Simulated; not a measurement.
The cost of calculations on VTeO4

The system is a periodic cell of composition VTeO4. A run at the r²SCAN+U level (24 atoms, 5×5×2 k mesh) took 36 s, on 6 threads of an Intel Xeon Platinum 8259CL (Cascade Lake). Every run below took under five minutes.

Cell: 24 atoms, space group P2_1/c, edges of 5.099, 4.934 and 12.672 Å, angles of 90°, 105.8° and 90°, 12.78 Å³ per atom. Single points with forces and stress, run with an electronic-structure code.

Method    Basis                            k mesh  Gap (eV)  Pressure (GPa)  Largest force (eV/Å)  Net moment (μB)  Wall time  Hardware                                              Notes
PBE       PAW, 420 eV                      4×4×2   0.17      6.1             7.100                 4.00             51 s       4 threads, Arm Neoverse V2                            spin-polarised; also populations
PBEsol    PAW with unfrozen cores, 600 eV  5×5×2   0.11      0.4             6.894                 4.00             4.6 min    8 threads, Arm Neoverse V1                            spin-polarised; also field gradients
r²SCAN+U  PAW (an earlier set), 500 eV     5×5×2   none      0.4             6.958                 –                36 s       6 threads, Intel Xeon Platinum 8259CL (Cascade Lake)  U = 1 eV on V; no spin polarisation

No ratio to PBE is drawn for r²SCAN+U, since the runs differ in hardware and settings. The forces show that the atoms are well away from equilibrium.

The r²SCAN+U run was launched with:
    dft run input.yaml --threads 6 --pin off --max-ram 14336MiB --backend cpu --events-out ev --progress --plain --runs-dir out

Each time is the wall time of a single run on a host shared with other jobs, which makes it rough. The times of the program are those of a development build of December 2026. With spin, its times can include a search for a lower state. Gaps are read on the k mesh, which can miss the band edges. Results belong to these settings; their convergence is not shown here.
